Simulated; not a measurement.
# CH4Ge2Si: results and run times by method

CH4Ge2Si (SMILES [CH2]1[SiH2][Ge]#[Ge]1) has 8 atoms, and is taken here as neutral and with spin multiplicity 1. A run at the r²SCAN-D4/def2-SVP level (116 basis functions) took 3.3 s, on 2 threads of an Intel Xeon Platinum 8259CL (Cascade Lake).

Neighbour distances include: Ge–Ge 2.53 Å, Ge–Si 2.40 Å, Ge–C 2.04 Å, Si–C 1.91 Å. Single points, computed with an electronic-structure code. Hardware for each run: 2 threads of an Intel Xeon Platinum 8259CL (Cascade Lake).
- r²SCAN-D4 (def2-SVP, 116 functions; no search from other starts): 3.3 s; energy −4483.24718 hartree, HOMO–LUMO gap 0.77 eV
- HF (STO-3G, 54 functions): 0.69 s; energy −4428.74545 hartree

No cost ratio is given, since the runs differ in settings.

The r²SCAN-D4/def2-SVP run was launched with `dft run input.yaml --threads 2 --pin off --max-ram 4350MiB --events-out events.jsonl --progress --plain --runs-dir runs`.

Times are wall-clock times, each measured once on a shared host, where other jobs can slow it. The times of the program are those of a development build of December 2026. Unless noted, its times include a search for a lower state from other starts. The results hold for the settings shown, and need not be converged.
